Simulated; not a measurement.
# MgBeNHS: results and run times by method

MgBeNHS has 5 atoms, and is taken here as neutral and with spin multiplicity 3, which need not be its ground state. A run at the CCSD(T)/def2-TZVPP level (138 basis functions) finished in 2.6 min, on 2 threads of an Intel Xeon at 2.5 GHz (Skylake/Cascade Lake). Every run below took under five minutes.

Neighbour distances include: Mg–S 2.55 Å, Be–S 1.86 Å, Mg–N 2.10 Å, Mg–Be 2.48 Å. Single points, run with an electronic-structure code. Settings: unrestricted. Each one ran with 2 threads of an Intel Xeon at 2.5 GHz (Skylake/Cascade Lake).
- PBE0 (def2-TZVPD, 149 functions; also forces): 13 s; energy −668.10777 hartree, dipole 2.80 D
- CCSD(T) (def2-TZVPP, 138 functions; 7 frozen orbitals): 2.6 min; energy −667.56433 hartree, correlation energy −0.65912 hartree

No ratio is drawn from the two times, since the runs differ in settings. The T1 diagnostic reaches 0.048, so coupled cluster is less dependable here than usual.

The CCSD(T)/def2-TZVPP run was launched with `dft run input.yaml --threads 2 --pin off --max-ram 4350MiB --events-out events.jsonl --progress --plain --runs-dir runs`.

Times are wall-clock times, each measured once on a host shared with other jobs, which makes it rough. The program was a development build of December 2026, and later builds may differ in speed. Unless noted, its times include a search for a lower state from other starts. Results belong to these settings; their convergence is not shown here.
